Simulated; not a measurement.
C4H6Se2 at 3 levels of theory: results, times and hardware

C4H6Se2 (SMILES C=C[Se][Se]C=C) has 12 atoms, and is taken here as neutral and with spin multiplicity 1. A run at the CCSD(T)/def2-SVP level (150 basis functions) needed 44 s, on 4 threads of an Arm Neoverse V2. Every run below took under a minute.

Neighbour distances: Se–Se 2.33 Å, C–Se 1.90 Å, C–C 1.33 Å, C–H 1.09 Å. Single points, computed with an electronic-structure code. Each run used 4 threads of an Arm Neoverse V2.

Method   Basis                       Energy (hartree)  Correlation energy (hartree)  Wall time  Notes
MP2      def2-TZVPP (304 functions)  −4955.85621       −1.18961                      9.6 s      22 frozen orbitals
CCSD(T)  def2-SVP (150 functions)    −4954.97403       −1.08045                      44 s       22 frozen orbitals

No cost ratio is given, since the runs differ in settings.

Another geometry was used too. Neighbour distances: Se–Se 2.29 Å, C–Se 1.92 Å, C–C 1.32 Å, C–H 1.08 Å. Single point, computed with an electronic-structure code. Settings: def2-SVP (150 functions); no search from other starts. r²SCAN-D4 took 2.0 s on 4 threads of an Arm Neoverse V2. Result: energy −4958.28908 hartree.

The CCSD(T)/def2-SVP run was launched with:
    dft run input.yaml --threads 4 --pin off --max-ram 7830MiB --events-out events.jsonl --progress --plain --runs-dir runs

Times are wall-clock times, each measured once on a shared host, where other jobs can slow it. The program was a development build of December 2026, and later builds may differ in speed. Unless noted, its times include a search for a lower state from other starts. The results hold for the settings shown, and need not be converged.
